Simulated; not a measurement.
C2HOS at 2 levels of theory: results, times and hardware

C2HOS (SMILES [CH]C(=O)[S-]) has 5 atoms, and is taken here with a charge of −1 and with spin multiplicity 3, which need not be its ground state. A run at the r²SCAN-D4/def2-SVPD level (98 basis functions) finished in 2.9 s, on 1 thread of an Intel Xeon 6975P-C (Granite Rapids). Every run below took under ten seconds.

Neighbour distances: C–S 1.82 Å, C–O 1.22 Å, C–C 1.37 Å, C–H 1.08 Å. Single points, run with an electronic-structure code. Settings: unrestricted. Each run used 1 thread of an Intel Xeon 6975P-C (Granite Rapids).

Method     Basis                     Energy (hartree)  Wall time  Notes
r²SCAN-D4  def2-SVPD (98 functions)  −549.83987        2.9 s      no search from other starts
HF         STO-3G (25 functions)     −542.10541        0.28 s

No cost ratio is given, since the runs differ in settings. ⟨S²⟩ of the unrestricted determinant reaches 2.25, against 2.00 for a pure spin state.

The r²SCAN-D4/def2-SVPD run was launched with:
    dft run input.yaml --threads 1 --pin off --max-ram 2610MiB --events-out events.jsonl --progress --plain --runs-dir runs

Times are wall-clock times, each measured once on a host shared with other jobs, which makes it rough. The times of the program are those of a development build of December 2026. Unless noted, its times include a search for a lower state from other starts. The results hold for the settings shown, and need not be converged.
